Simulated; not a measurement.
The cost of calculations on CH7Sb

CH7Sb (SMILES C.[SbH3]) has 9 atoms, and is taken here as neutral and with spin multiplicity 1. A run at the CCSD(T)/def2-TZVPPD level (212 basis functions) took 71 s, on 4 threads of an Arm Neoverse V1.

Neighbour distances: Sb–H 1.71 Å, C–H 1.09 Å. No bond of normal length joins CH4 and SbH3, which come within 3.07 Å. Single points, computed with an electronic-structure code. Settings: core potential. Each one ran with 4 threads of an Arm Neoverse V1.

Method     Basis                        Energy (hartree)  Correlation energy (hartree)  HOMO–LUMO gap (eV)  Wall time  Notes
BLYP-D4    def2-TZVPPD (212 functions)  −282.48246        –                             –                   1.7 s
PBE-D4     def2-TZVPPD (212 functions)  −282.48469        –                             –                   1.4 s
B97M-V     def2-TZVPPD (212 functions)  −282.56311        –                             –                   6.0 s
r²SCAN-D4  def2-TZVPPD (212 functions)  −282.62272        –                             –                   2.7 s
B3LYP-D4   def2-TZVPPD (212 functions)  −282.66348        –                             –                   1.8 s
HSE06-D4   def2-TZVPPD (212 functions)  −282.50398        –                             –                   1.7 s
PBE0-D4    def2-TZVPPD (212 functions)  −282.50970        –                             7.28                1.9 s
B2PLYP     def2-TZVPPD (212 functions)  −282.30229        –                             –                   3.7 s      5 frozen orbitals
MP2        def2-QZVPPD (382 functions)  −282.01883        −0.82059                      –                   11 s       5 frozen orbitals
CCSD(T)    def2-TZVPPD (212 functions)  −281.81247        −0.61840                      –                   71 s       5 frozen orbitals

On like hardware and at like settings, PBE0-D4/def2-TZVPPD took about 1.3 times as long as PBE-D4/def2-TZVPPD, B2PLYP/def2-TZVPPD about 2.7 times and CCSD(T)/def2-TZVPPD about 51 times. No ratio to PBE-D4/def2-TZVPPD is drawn for MP2/def2-QZVPPD, since the runs differ in settings.

The CCSD(T)/def2-TZVPPD run was launched with:
    dft run in.yaml --threads 4 --pin off --events-out ev --progress --plain --max-ram 9574MiB

Each time is the wall time of a single run on a shared host, where other jobs can slow it. The times of the program are those of a development build of December 2026. Unless noted, its times include a search for a lower state from other starts. Results belong to these settings; their convergence is not shown here.
